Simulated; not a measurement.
# BGeHClF at 2 levels of theory: results, times and hardware

BGeHClF (SMILES [F][Ge-]1[BH][Cl+]1) has 5 atoms, and is taken here as neutral and with spin multiplicity 1. A run at the r²SCAN-D4/def2-SVP level (83 basis functions) took 5.8 s, on 1 thread of an AMD EPYC (Zen 3). Every run below took under ten seconds.

Neighbour distances include: Ge–Cl 2.57 Å, Ge–F 1.85 Å, B–Ge 2.14 Å, B–Cl 1.72 Å. Single points, computed with an electronic-structure code. Each one ran with 1 thread of an AMD EPYC (Zen 3).
- r²SCAN-D4 (def2-SVP, 83 functions; no search from other starts): 5.8 s; energy −2661.91021 hartree, HOMO–LUMO gap 2.84 eV
- HF (STO-3G, 38 functions): 1.3 s; energy −2629.27111 hartree

No ratio is drawn from the two times, since the runs differ in settings.

The r²SCAN-D4/def2-SVP run was launched with `dft run input.yaml --threads 1 --pin off --max-ram 2610MiB --events-out events.jsonl --progress --plain --runs-dir runs`.

Times are wall-clock times, each measured once on a host shared with other jobs, which makes it rough. The program was a development build of December 2026, and later builds may differ in speed. Unless noted, its times include a search for a lower state from other starts. Results belong to these settings; their convergence is not shown here.
